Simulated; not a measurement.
# How long does MP2 take for GeSiH3F2?

GeSiH3F2 has 7 atoms, and is taken here as neutral and with spin multiplicity 2. A run at the MP2/def2-SVP level (93 basis functions) finished in 2.4 s, on 1 thread of an Arm Neoverse V2. Every run below took under a minute.

Neighbour distances: Ge–Si 2.36 Å, Si–F 1.62 Å, Ge–H 1.54 Å, Si–H 1.48 Å. Single points, computed with an electronic-structure code. Settings: def2-SVP (93 functions); unrestricted. Hardware for each run: 1 thread of an Arm Neoverse V2.

| Method | Energy (hartree) | Correlation energy (hartree) | Wall time | Notes |
| --- | --- | --- | --- | --- |
| PBE | −2566.88816 | – | 3.9 s |  |
| r²SCAN | −2567.43712 | – | 11 s |  |
| HF | −2564.49671 | – | 2.2 s |  |
| B3LYP | −2567.61385 | – | 6.3 s |  |
| MP2 | −2565.17486 | −0.67815 | 2.4 s | 16 frozen orbitals |

No ratio to PBE is drawn for r²SCAN, B3LYP or MP2, because of searches for a lower state.

The MP2 run was launched with `dft run molecule.yaml --threads 1 --pin off --max-ram 3480MiB --events-out events.jsonl --progress --plain --runs-dir runs`.

Times are wall-clock times, each measured once on a host shared with other jobs, which makes it rough. The program was a development build of December 2026, and later builds may differ in speed. Unless noted, its times include a search for a lower state from other starts. The results hold for the settings shown, and need not be converged.
